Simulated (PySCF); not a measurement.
# What CAM-B3LYP and PBE0 cost for C11H12

C11H12 (SMILES C#Cc1cc(C)ccc1CC) has 23 atoms, and is taken here as neutral and with spin multiplicity 1. An NMR calculation at the PBE0/pcSseg-1 level (247 basis functions) needed 83 s in PySCF, on 2 threads of an Intel Xeon Platinum 8259CL (Cascade Lake).

Neighbour distances: C–C 1.21 to 1.53 Å, C–H 1.07 to 1.10 Å. NMR calculations, computed with PySCF 2.14.0 (with in-house routines). Settings: pcSseg-1 (247 functions); density fitting. Each run used 2 threads of an Intel Xeon Platinum 8259CL (Cascade Lake).

| Method | Mean C shielding (ppm) | Mean H shielding (ppm) | HOMO–LUMO gap (eV) | Wall time | Notes |
| --- | --- | --- | --- | --- | --- |
| CAM-B3LYP | 82.6 | 27.92 | 7.88 | 78 s |  |
| PBE0 | 86.5 | 27.83 | 5.67 | 83 s | also field gradients and fields on a grid |

No ratio is drawn from the two times, since the runs differ in settings.

Times are wall-clock times, each measured once on a shared host, where other jobs can slow it. Results belong to these settings; their convergence is not shown here.
